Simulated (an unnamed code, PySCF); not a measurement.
# Timings for C6H14O: LDA, CCSD(T) and more

C6H14O (SMILES CCOC(C)(C)C) has 21 atoms, and is taken here as neutral and with spin multiplicity 1. A run at the CCSD(T)/def2-TZVPP level (413 basis functions) needed 27 s in the unnamed code, on one NVIDIA H100 GPU and 2 threads of an AMD EPYC 7R13 (Zen 3).

Neighbour distances: C–O 1.41 to 1.43 Å, C–C 1.51 to 1.52 Å, C–H 1.09 to 1.10 Å. Single points, computed with the unnamed code. Each one ran with one NVIDIA H100 GPU and 2 threads of an AMD EPYC 7R13 (Zen 3).

| Method | Basis | Energy (hartree) | Correlation energy (hartree) | HOMO–LUMO gap (eV) | Dipole (D) | Wall time | Notes |
| --- | --- | --- | --- | --- | --- | --- | --- |
| LDA | def2-TZVPP (413 functions) | −309.61522 | – | 5.90 | – | 3.2 s |  |
| BLYP-D4 | def2-TZVPP (413 functions) | −312.28047 | – | 5.87 | – | 4.2 s |  |
| B97M-V | def2-TZVPP (413 functions) | −312.39819 | – | 6.55 | – | 4.0 s |  |
| r²SCAN-D4 | def2-TZVPP (413 functions) | −312.22684 | – | 6.99 | 1.08 | 4.4 s | also forces |
| HSE06-D4 | def2-TZVPP (413 functions) | −312.02774 | – | 7.52 | – | 5.5 s |  |
| PBE0-D4 | def2-TZVPP (413 functions) | −312.04761 | – | 8.29 | – | 4.0 s |  |
| r²SCANh-D4 | def2-TZVPP (413 functions) | −312.21529 | – | 7.80 | – | 3.3 s |  |
| B2PLYP | def2-TZVPP (413 functions) | −312.12855 | – | – | – | 4.2 s | 7 frozen orbitals |
| MP2 | def2-QZVPP (819 functions) | −311.73646 | −1.38395 | – | – | 6.0 s | 7 frozen orbitals |
| RPA@PBE | def2-TZVPP (413 functions) | −312.42368 | −2.15656 | – | – | 4.0 s | 7 frozen orbitals |
| CCSD(T) | def2-TZVPP (413 functions) | −311.75946 | −1.42166 | – | – | 27 s | 7 frozen orbitals |

No ratio to LDA/def2-TZVPP is drawn for the higher levels, because of different settings or a GPU on a shared host.

Another geometry was used too. Neighbour distances: C–O 1.41 to 1.43 Å, C–C 1.52 to 1.54 Å, C–H 1.09 to 1.10 Å. NMR calculations, computed with PySCF 2.14.0 (with in-house routines). Settings: density fitting. Each run used 1 thread of an Intel Xeon Platinum 8488C (Sapphire Rapids).

| Method | Basis | Mean C shielding (ppm) | Mean H shielding (ppm) | HOMO–LUMO gap (eV) | Notes |
| --- | --- | --- | --- | --- | --- |
| PW91 | cc-pVDZ (168 functions) | 153.7 | 30.05 | 6.30 |  |
| PBE0 | pcSseg-1 (189 functions) | 146.5 | 30.14 | 8.59 | also field gradients and fields on a grid |

The CCSD(T)/def2-TZVPP run was launched with `dft run in.yaml --threads 2 --pin off --events-out ev --progress --plain --max-ram 22528MiB --backend cuda --devices 0, --max-vram 18GiB`.

Each time is the wall time of a single run on a host shared with other jobs, which makes it rough. Other jobs may have used the GPU too. The unnamed code was a development build of December 2026, and later builds may differ in speed. Unless noted, its times include a search for a lower state from other starts. The results hold for the settings shown, and need not be converged.
